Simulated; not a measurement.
# What r²SCAN and CCSD(T) cost for C6H6SeSi

C6H6SeSi (SMILES C#Cc1ccc([SiH3])[se]1) has 14 atoms, and is taken here as neutral and with spin multiplicity 1. A run at the CCSD(T)/def2-SVP level (164 basis functions) finished in 2.4 min, on 2 threads of an Arm Neoverse V1. Every run below took under five minutes.

Neighbour distances include: C–Se 1.88 to 1.89 Å, Si–C 1.87 Å, C–C 1.22 to 1.42 Å, Si–H 1.49 Å. Single points, computed with an electronic-structure code. Each run used 2 threads of an Arm Neoverse V1.
- MP2 (def2-TZVPP, 360 functions; 20 frozen orbitals): 37 s; energy −2920.81233 hartree, correlation energy −1.33297 hartree
- CCSD(T) (def2-SVP, 164 functions; 20 frozen orbitals): 2.4 min; energy −2920.02658 hartree, correlation energy −1.20200 hartree

No cost ratio is given, since the runs differ in settings.

Another geometry was used too. Neighbour distances include: C–Se 1.88 Å, Si–C 1.88 Å, C–C 1.20 to 1.41 Å, Si–H 1.46 to 1.47 Å. Single point, run with an electronic-structure code. Settings: def2-SVP (164 functions); no search from other starts. r²SCAN-D4 took 6.3 s on 2 threads of an Arm Neoverse V1. Result: energy −2922.48622 hartree, HOMO–LUMO gap 3.60 eV.

The CCSD(T)/def2-SVP run was launched with `dft run input.yaml --threads 2 --pin off --max-ram 5220MiB --events-out events.jsonl --progress --plain --runs-dir runs`.

Times are wall-clock times, each measured once on a shared host, where other jobs can slow it. The times of the program are those of a development build of December 2026. Unless noted, its times include a search for a lower state from other starts. The results hold for the settings shown, and need not be converged.
